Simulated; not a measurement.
Timings for TlBiS2: PBE and r²SCAN

The system is a crystal of composition TlBiS2. A run at the r²SCAN level (8 atoms, 6×6×2 k mesh) took 19 s, on 2 threads of an Arm Neoverse V1.

Cell: 8 atoms, space group P4/nmm, edges of 4.059, 4.059 and 13.440 Å, angles of 90°, 27.67 Å³ per atom. Single points with forces and stress, computed with an electronic-structure code. Settings: a 6×6×2 k mesh; no spin polarisation. Each run used 2 threads of an Arm Neoverse V1.

Method  Basis        Gap (eV)  Pressure (GPa)  Largest force (eV/Å)  Wall time  Notes
PBE     PAW, 420 eV  0.92      1.1             0.235                 11 s       also bands on a path
r²SCAN  PAW, 500 eV  1.13      0.0             0.002                 19 s

No cost ratio is given, since the runs differ in settings.

The r²SCAN run was launched with:
    dft run input.yaml --threads 2 --pin off --max-ram 3686MiB --backend cpu --events-out ev --progress --plain --runs-dir out

Times are wall-clock times, each measured once on a host shared with other jobs, which makes it rough. The times of the program are those of a development build of December 2026. Gaps are read on the k mesh, which can miss the band edges. The results hold for the settings shown, and need not be converged.
